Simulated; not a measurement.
# Rb4Br3 at 8 levels of theory: results, times and hardware

Rb4Br3 has 7 atoms, and is taken here as neutral and with spin multiplicity 2. A run at the RPA@PBE/def2-TZVP level (276 basis functions) took 47 s, on 4 threads of an Arm Neoverse V2, building on an earlier run. Every run below took under a minute.

Neighbour distances: Rb–Rb 4.00 to 4.73 Å, Rb–Br 3.22 to 3.45 Å. Single points, computed with an electronic-structure code. Settings: unrestricted; no search from other starts. Each run used 4 threads of an Arm Neoverse V2.

| Method | Basis | Energy (hartree) | Correlation energy (hartree) | Dipole (D) | Wall time | Notes |
| --- | --- | --- | --- | --- | --- | --- |
| PBE-D4 | def2-TZVP (276 functions) | −7818.04218 | – | 6.72 | 25 s | core potential; started from an earlier run; also forces |
| r²SCAN-D4 | def2-TZVP (276 functions) | −7819.23170 | – | – | 52 s | core potential; started from an earlier run |
| HF | STO-3G (142 functions) | −19264.98102 | – | – | 6.0 s |  |
| BHLYP-D4 | def2-TZVP (276 functions) | −7819.03650 | – | – | 30 s | core potential; started from an earlier run |
| PBE0-D4 | def2-TZVP (276 functions) | −7818.31775 | – | – | 28 s | core potential; started from an earlier run |
| B2PLYP | def2-TZVP (276 functions) | −7817.72890 | – | – | 44 s | 27 frozen orbitals; core potential; started from an earlier run |
| MP2 | def2-TZVP (276 functions) | −7813.97813 | −1.13186 | – | 28 s | 27 frozen orbitals; core potential; started from an earlier run |
| RPA@PBE | def2-TZVP (276 functions) | −7814.49777 | −1.71161 | – | 47 s | 27 frozen orbitals; core potential; started from an earlier run |

No ratio to PBE-D4/def2-TZVP is drawn for the higher levels, since the runs differ in settings.

The RPA@PBE/def2-TZVP run was launched with `dft run in.yaml --threads 4 --pin off --events-out ev --progress --plain --max-ram 4787MiB`.

Each time is the wall time of a single run on a host shared with other jobs, which makes it rough. The times of the program are those of a development build of December 2026. The results hold for the settings shown, and need not be converged.
